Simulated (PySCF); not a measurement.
# How long does PBE0 take for C6H12AsN?

C6H12AsN (SMILES C=NC1CCC[AsH]C1) has 20 atoms, and is taken here as neutral and with spin multiplicity 1. An NMR calculation at the PBE0/pcSseg-1 level (220 basis functions) needed 58 s in PySCF, on 1 thread of an Arm Neoverse V2. Every run below took under a minute.

Neighbour distances include: C–As 1.98 Å, C–N 1.26 to 1.45 Å, C–C 1.52 to 1.53 Å, As–H 1.52 Å. NMR calculations, computed with PySCF 2.14.0 (with in-house routines). Settings: pcSseg-1 (220 functions); density fitting. Each run used 1 thread of an Arm Neoverse V2.
- KT3: 58 s; mean C shielding 126.9 ppm, mean H shielding 28.38 ppm, HOMO–LUMO gap 4.19 eV
- PBE0 (also field gradients and fields on a grid): 58 s; mean C shielding 128.0 ppm, mean H shielding 28.35 ppm, HOMO–LUMO gap 6.26 eV

No cost ratio is given, since the runs differ in settings.

Times are wall-clock times, each measured once on a shared host, where other jobs can slow it. The results hold for the settings shown, and need not be converged.
